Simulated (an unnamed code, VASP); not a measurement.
How long does PBE0 take for GeCHCl?

The system is a slab of composition GeCHCl. A run at the PBE0 level (4 atoms, 6×6×1 k mesh) took 87 s in the unnamed code, on 4 threads of an AMD EPYC 7B13 (Zen 3).

Cell: 4 atoms, edges of 3.308, 3.308 and 31.384 Å, angles of 90°, 90° and 120°. Single points with forces and stress, computed with the unnamed code. Settings: no spin polarisation.

Method   Basis        k mesh   Gap (eV)  Largest force (eV/Å)  Wall time  Hardware                          Notes
PBE      PAW, 420 eV  6×6×1    2.50      0.377                 2.0 s      4 threads, Arm Neoverse V1        also fields on a grid
r²SCAN   PAW, 500 eV  12×12×1  3.03      0.000                 7.4 s      4 threads, AMD EPYC 7B13 (Zen 3)  also bands on a path
PBE0     PAW, 420 eV  6×6×1    4.18      0.036                 87 s       4 threads, AMD EPYC 7B13 (Zen 3)  also bands on a path and fields on a grid
r²SCAN0  PAW, 500 eV  6×6×1    4.54      0.219                 1.7 min    4 threads, AMD EPYC 7B13 (Zen 3)  also bands on a path
r²SCANh  PAW, 500 eV  6×6×1    3.66      0.090                 85 s       4 threads, AMD EPYC 7B13 (Zen 3)  also bands on a path

No ratio to PBE is drawn for the higher levels, since the runs differ in hardware and settings. From PBE to PBE0 the gap goes from 2.50 to 4.18 eV.

The cell is the same as above. Single points with forces and stress, run with VASP 6.6.1. Settings: no spin polarisation.

Method   Basis                         k mesh   Gap (eV)  Largest force (eV/Å)
PBE      PAW (C, Cl, Ge_d, H), 520 eV  6×6×1    2.51      0.318
r²SCAN   PAW (C, Cl, Ge_d, H), 580 eV  12×12×1  3.02      0.062
r²SCANh  PAW (C, Cl, Ge_d, H), 580 eV  6×6×1    3.64      0.099

r²SCAN and r²SCANh include a first step with PBE.

The starting cell is the same as above. Relaxation of the atoms and part of the cell, run with the unnamed code. Settings: plane waves to 420 eV with PAW; a 6×6×1 k mesh; no spin polarisation. HSE06 took 2.9 min on 4 threads of an AMD EPYC 7B13 (Zen 3). Result: gap 3.52 eV.

Another structure of this composition, at the start: 4 atoms, edges of 3.341, 3.341 and 31.384 Å, angles of 90°, 90° and 120°. Relaxations of the atoms and part of the cell, run with the unnamed code. Further output: fields on a grid. Settings: a 12×12×1 k mesh; no spin polarisation. Each one ran with 4 threads of an AMD EPYC 7B13 (Zen 3).

Method  Basis        Gap (eV)  Wall time
LDA     PAW, 420 eV  2.51      14 s
r²SCAN  PAW, 500 eV  3.03      31 s

No cost ratio is given, since the runs differ in settings.

The PBE0 run was launched with:
    dft run input.yaml --threads 4 --pin off --max-ram 5529MiB --backend cpu --events-out ev --progress --plain --runs-dir out

Each time is the wall time of a single run on a shared host, where other jobs can slow it. The unnamed code was a development build of December 2026, and later builds may differ in speed. Gaps lie between the cell's highest filled and lowest empty level on the k mesh. Results belong to these settings; their convergence is not shown here.
